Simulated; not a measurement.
# The cost of calculations on SiI4

SiI4 has 5 atoms, and is taken here with a charge of +1 and with spin multiplicity 2. A run at the CCSD(T)/def2-TZVPP level (242 basis functions) needed 61 s, on one NVIDIA H100 GPU and 2 threads of an AMD EPYC 7R13 (Zen 3).

Neighbour distances: Si–I 2.43 Å. Single points, run with an electronic-structure code. Settings: unrestricted; core potential.

| Method | Basis | Energy (hartree) | Correlation energy (hartree) | Wall time | Hardware | Notes |
| --- | --- | --- | --- | --- | --- | --- |
| PBE-D4 | def2-TZVPP (242 functions) | −1480.00507 | – | 1.8 min | 2 threads, AMD EPYC 7R13 (Zen 3) |  |
| r²SCAN-D4 | def2-TZVPP (242 functions) | −1480.61892 | – | 4.4 min | 2 threads, AMD EPYC 7R13 (Zen 3) |  |
| B3LYP-D4 | def2-TZVPP (242 functions) | −1480.57992 | – | 5.4 min | 2 threads, AMD EPYC 7R13 (Zen 3) |  |
| PBE0-D4 | def2-TZVPP (242 functions) | −1480.11449 | – | 5.3 min | 2 threads, AMD EPYC 7R13 (Zen 3) |  |
| ωB97M-V | def2-TZVPP (242 functions) | −1480.06570 | – | 9.8 min | 2 threads, AMD EPYC 7R13 (Zen 3) |  |
| B2PLYP | def2-TZVPP (242 functions) | −1479.37231 | – | 9.7 min | 2 threads, AMD EPYC 7R13 (Zen 3) | 21 frozen orbitals |
| MP2 | def2-QZVPP (398 functions) | −1478.19159 | −2.76509 | 62 s | 1 × NVIDIA H100 + 2 threads, AMD EPYC 7R13 (Zen 3) | 21 frozen orbitals |
| CCSD(T) | def2-TZVPP (242 functions) | −1477.42340 | −2.01094 | 61 s | 1 × NVIDIA H100 + 2 threads, AMD EPYC 7R13 (Zen 3) | 21 frozen orbitals |

No ratio to PBE-D4/def2-TZVPP is drawn for the higher levels, because of different hardware or settings or searches for a lower state.

The CCSD(T)/def2-TZVPP run was launched with `dft run in.yaml --threads 2 --pin off --events-out ev --progress --plain --max-ram 32768MiB --backend cuda --devices 0, --max-vram 18GiB`.

Times are wall-clock times, each measured once on a shared host, where other jobs can slow it. Other jobs may have used the GPU too. The times of the program are those of a development build of December 2026. Unless noted, its times include a search for a lower state from other starts. Results belong to these settings; their convergence is not shown here.
